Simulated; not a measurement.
C4H3FS2: results and run times by method

C4H3FS2 (SMILES Fc1cscc1S) has 10 atoms, and is taken here as neutral and with spin multiplicity 1. A run at the CCSD(T)/def2-SVP level (121 basis functions) took 16 s, on 2 threads of an Intel Xeon at 2.7 GHz.

Neighbour distances include: C–S 1.73 to 1.77 Å, C–F 1.33 Å, C–C 1.37 to 1.43 Å, S–H 1.35 Å. Single points, computed with an electronic-structure code. Each run used 2 threads of an Intel Xeon at 2.7 GHz.

Method   Basis                       Energy (hartree)  Correlation energy (hartree)  Wall time  Notes
MP2      def2-TZVPP (281 functions)  −1049.02912       −1.22408                      11 s       15 frozen orbitals
CCSD(T)  def2-SVP (121 functions)    −1048.27276       −1.04472                      16 s       15 frozen orbitals

No ratio is drawn from the two times, since the runs differ in settings.

Another geometry was used too. Neighbour distances include: C–S 1.72 to 1.76 Å, C–F 1.34 Å, C–C 1.36 to 1.42 Å, S–H 1.33 Å. Single point, run with an electronic-structure code. Settings: def2-SVP (121 functions); no search from other starts. r²SCAN-D4 took 1.9 s on 2 threads of an Intel Xeon at 2.7 GHz. Result: energy −1049.81035 hartree, HOMO–LUMO gap 4.24 eV.

The CCSD(T)/def2-SVP run was launched with:
    dft run input.yaml --threads 2 --pin off --max-ram 5220MiB --events-out events.jsonl --progress --plain --runs-dir runs

Times are wall-clock times, each measured once on a host shared with other jobs, which makes it rough. The program was a development build of December 2026, and later builds may differ in speed. Unless noted, its times include a search for a lower state from other starts. Results belong to these settings; their convergence is not shown here.
